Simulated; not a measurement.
# How long does r²SCAN take for C6H7NO?

C6H7NO (SMILES Cc1c[nH]cc1C=O) has 15 atoms, and is taken here as neutral and with spin multiplicity 1. A run at the r²SCAN-D4/def2-SVP level (147 basis functions) took 7.8 s, on 2 threads of an Intel Xeon at 2.5 GHz (Skylake/Cascade Lake). Every run below took under ten seconds.

Neighbour distances include: C–O 1.21 Å, C–N 1.34 to 1.37 Å, C–C 1.37 to 1.49 Å, N–H 1.01 Å. Single points, computed with an electronic-structure code. Each one ran with 2 threads of an Intel Xeon at 2.5 GHz (Skylake/Cascade Lake).

| Method | Basis | Energy (hartree) | HOMO–LUMO gap (eV) | Wall time | Notes |
| --- | --- | --- | --- | --- | --- |
| r²SCAN-D4 | def2-SVP (147 functions) | −362.34904 | 3.86 | 7.8 s | no search from other starts |
| HF | STO-3G (47 functions) | −356.03722 | – | 1.4 s |  |

No cost ratio is given, since the runs differ in settings.

The r²SCAN-D4/def2-SVP run was launched with `dft run input.yaml --threads 2 --pin off --max-ram 5220MiB --events-out events.jsonl --progress --plain --runs-dir runs`.

Each time is the wall time of a single run on a host shared with other jobs, which makes it rough. The times of the program are those of a development build of December 2026. Unless noted, its times include a search for a lower state from other starts. The results hold for the settings shown, and need not be converged.
